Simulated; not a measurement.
# Mg7O8: results and run times by method

Mg7O8 has 15 atoms, and is taken here as neutral and with spin multiplicity 1. A run at the PBE0-D4/def2-TZVP level (472 basis functions) finished in 37 s, on 4 threads of an Arm Neoverse V1, building on an earlier run. Every run below took under a minute.

Neighbour distances: Mg–Mg 2.61 to 3.44 Å, Mg–O 1.81 to 2.20 Å, O–O 1.58 Å. Single points, run with an electronic-structure code. Settings: def2-TZVP (472 functions); no search from other starts; started from an earlier run. Each run used 4 threads of an Arm Neoverse V1.
- PBE-D4 (also forces): 18 s; energy −2001.70817 hartree, HOMO–LUMO gap 1.55 eV, dipole 6.55 D
- r²SCAN-D4: 31 s; energy −2002.73047 hartree, HOMO–LUMO gap 2.12 eV
- PBE0-D4: 37 s; energy −2001.78291 hartree, HOMO–LUMO gap 3.53 eV

No ratio to PBE-D4 is drawn for r²SCAN-D4 or PBE0-D4, since the runs differ in settings.

The PBE0-D4 run was launched with `dft run in.yaml --threads 4 --pin off --events-out ev --progress --plain --max-ram 6963MiB`.

Times are wall-clock times, each measured once on a host shared with other jobs, which makes it rough. The times of the program are those of a development build of December 2026. Results belong to these settings; their convergence is not shown here.
